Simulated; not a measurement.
# Timings for C2H9BSi2: PBE, CCSD(T) and more

C2H9BSi2 (SMILES BC(=C)[SiH2][SiH3]) has 14 atoms, and is taken here as neutral and with spin multiplicity 1. A run at the CCSD(T)/def2-TZVPP level (303 basis functions) needed 17 min, on 4 threads of an Arm Neoverse V1.

Neighbour distances include: Si–Si 2.34 Å, Si–C 1.87 Å, C–C 1.34 Å, B–C 1.54 Å. Single points, run with an electronic-structure code. Hardware for each run: 4 threads of an Arm Neoverse V1.

| Method | Basis | Energy (hartree) | Correlation energy (hartree) | HOMO–LUMO gap (eV) | Dipole (D) | Wall time | Notes |
| --- | --- | --- | --- | --- | --- | --- | --- |
| PBE-D4 | def2-TZVPP (303 functions) | −685.00462 | – | 3.48 | 1.31 | 4.2 s | also forces |
| r²SCAN-D4 | def2-TZVPP (303 functions) | −685.33917 | – | 3.93 | 1.32 | 8.0 s | also forces |
| PBE0-D4 | def2-TZVPP (303 functions) | −685.08566 | – | 5.50 | – | 5.5 s |  |
| ωB97M-V | def2-TZVPP (303 functions) | −685.34698 | – | 9.52 | 1.34 | 21 s | also forces |
| ωB97X-V | def2-TZVPP (303 functions) | −685.34428 | – | 9.89 | – | 14 s |  |
| B2PLYP | def2-TZVPP (303 functions) | −685.11356 | – | – | – | 11 s | 13 frozen orbitals |
| MP2 | def2-QZVPP (581 functions) | −684.28308 | −0.71800 | – | – | 57 s | 13 frozen orbitals |
| CCSD(T) | def2-TZVPP (303 functions) | −684.31845 | −0.77597 | – | – | 17 min | 13 frozen orbitals |

At the same numerical settings on the same kind of machine, r²SCAN-D4/def2-TZVPP took about 1.9 times as long as PBE-D4/def2-TZVPP, and ωB97M-V/def2-TZVPP about 4.9 times. No ratio to PBE-D4/def2-TZVPP is drawn for the other higher levels, since the runs differ in settings.

The CCSD(T)/def2-TZVPP run was launched with `dft run in.yaml --threads 4 --pin off --events-out ev --progress --plain --max-ram 10444MiB`.

Times are wall-clock times, each measured once on a host shared with other jobs, which makes it rough. The program was a development build of December 2026, and later builds may differ in speed. Unless noted, its times include a search for a lower state from other starts. Results belong to these settings; their convergence is not shown here.
